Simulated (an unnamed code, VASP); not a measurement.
# How long does r²SCAN take for Na2CO3?

The system is a crystal of composition Na2CO3. A relaxation of cell and atoms at the r²SCAN+rVV10 level (6 atoms, 8×8×4 k mesh) needed 40 min in VASP, with 1 MPI rank on an AMD EPYC (Zen 5).

Starting cell: 6 atoms, space group P-4m2, edges of 2.813, 2.813 and 7.927 Å, angles of 90°, 10.45 Å³ per atom. Relaxation of cell and atoms, computed with VASP 6.6.1. Settings: plane waves to 660 eV with PAW (C, Na_pv, O); an 8×8×4 k mesh; no spin polarisation. r²SCAN+rVV10 took 40 min with 1 MPI rank on an AMD EPYC (Zen 5). Result: relaxed volume 10.41 Å³/atom, no gap.

The time of r²SCAN+rVV10 includes a first relaxation with PBE, which took 7.8 min.

Starting cell: 6 atoms, space group P-4m2, edges of 3.120, 3.120 and 6.845 Å, angles of 90°, 11.11 Å³ per atom. Relaxation of cell and atoms, computed with the unnamed code. Settings: plane waves to 420 eV with PAW; a 6×6×4 k mesh; no spin polarisation; PBEsol. Result: relaxed volume 10.45 Å³/atom, no gap.

Each step of the r²SCAN+rVV10 run was launched with `mpirun -np 1 vasp_std > vasp.out`.

Each time is the wall time of a single run on a host shared with other jobs, which makes it rough. Results belong to these settings; their convergence is not shown here.
